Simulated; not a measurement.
The cost of calculations on CH4FGeSn

CH4FGeSn has 8 atoms, and is taken here with a charge of +1 and with spin multiplicity 1. A run at the CCSD(T)/def2-SVP level (106 basis functions) finished in 8.7 s, on 2 threads of an Intel Xeon 6975P-C (Granite Rapids).

Neighbour distances include: Sn–F 2.19 Å, Ge–F 1.97 Å, Ge–C 1.98 Å, Sn–H 1.80 Å. Single points, computed with an electronic-structure code. Settings: core potential. Hardware for each run: 2 threads of an Intel Xeon 6975P-C (Granite Rapids).

Method   Basis                       Energy (hartree)  Correlation energy (hartree)  Wall time  Notes
MP2      def2-TZVPP (216 functions)  −2429.15562       −0.94352                      4.8 s      15 frozen orbitals
CCSD(T)  def2-SVP (106 functions)    −2428.44298       −0.66899                      8.7 s      15 frozen orbitals

No ratio is drawn from the two times, since the runs differ in settings.

Another geometry was used too. Neighbour distances include: Sn–F 2.27 Å, Ge–F 2.16 Å, Ge–C 1.99 Å, Sn–H 1.91 Å. Single point, computed with an electronic-structure code. Settings: def2-SVP (106 functions); no search from other starts; core potential. r²SCAN-D4 took 1.2 s on 2 threads of an Intel Xeon 6975P-C (Granite Rapids). Result: energy −2431.03723 hartree, HOMO–LUMO gap 2.71 eV.

The CCSD(T)/def2-SVP run was launched with:
    dft run input.yaml --threads 2 --pin off --max-ram 4350MiB --events-out events.jsonl --progress --plain --runs-dir runs

Times are wall-clock times, each measured once on a host shared with other jobs, which makes it rough. The program was a development build of December 2026, and later builds may differ in speed. Unless noted, its times include a search for a lower state from other starts. The results hold for the settings shown, and need not be converged.
